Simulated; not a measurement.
# How long does RPA@PBE take for ZrTe2?

ZrTe2 has 3 atoms, and is taken here as neutral and with spin multiplicity 5, which need not be its ground state. A run at the RPA@PBE/def2-TZVP level (140 basis functions) finished in 9.5 s, on 4 threads of an Arm Neoverse V1, building on an earlier run. Every run below took under five minutes.

Neighbour distances: Zr–Te 2.75 Å. Single points, computed with an electronic-structure code. Settings: unrestricted; no search from other starts. Hardware for each run: 4 threads of an Arm Neoverse V1.

| Method | Basis | Energy (hartree) | Correlation energy (hartree) | Wall time | Notes |
| --- | --- | --- | --- | --- | --- |
| LDA | def2-TZVP (140 functions) | −582.17729 | – | 3.9 s | core potential; started from an earlier run |
| PBE-D4 | def2-TZVP (140 functions) | −583.07505 | – | 8.5 s | core potential; started from an earlier run |
| r²SCAN-D4 | def2-TZVP (140 functions) | −583.30722 | – | 20 s | core potential; started from an earlier run |
| HF | STO-3G (81 functions) | −16597.54611 | – | 9.0 s |  |
| HSE06-D4 | def2-TZVP (140 functions) | −583.08201 | – | 11 s | core potential; started from an earlier run |
| PBE0-D4 | def2-TZVP (140 functions) | −583.08586 | – | 11 s | core potential; started from an earlier run |
| ωB97M-V | def2-TZVP (140 functions) | −582.92848 | – | 62 s | core potential; started from an earlier run |
| MP2 | def2-TZVP (140 functions) | −581.69099 | −1.10755 | 6.5 s | 8 frozen orbitals; core potential; started from an earlier run |
| RPA@PBE | def2-TZVP (140 functions) | −582.02486 | −1.56317 | 9.5 s | 8 frozen orbitals; core potential; started from an earlier run |

No ratio to PBE-D4/def2-TZVP is drawn for the higher levels, because of a start from an earlier run.

The RPA@PBE/def2-TZVP run was launched with `dft run in.yaml --threads 4 --pin off --events-out ev --progress --plain --max-ram 3916MiB`.

Times are wall-clock times, each measured once on a shared host, where other jobs can slow it. The times of the program are those of a development build of December 2026. Results belong to these settings; their convergence is not shown here.
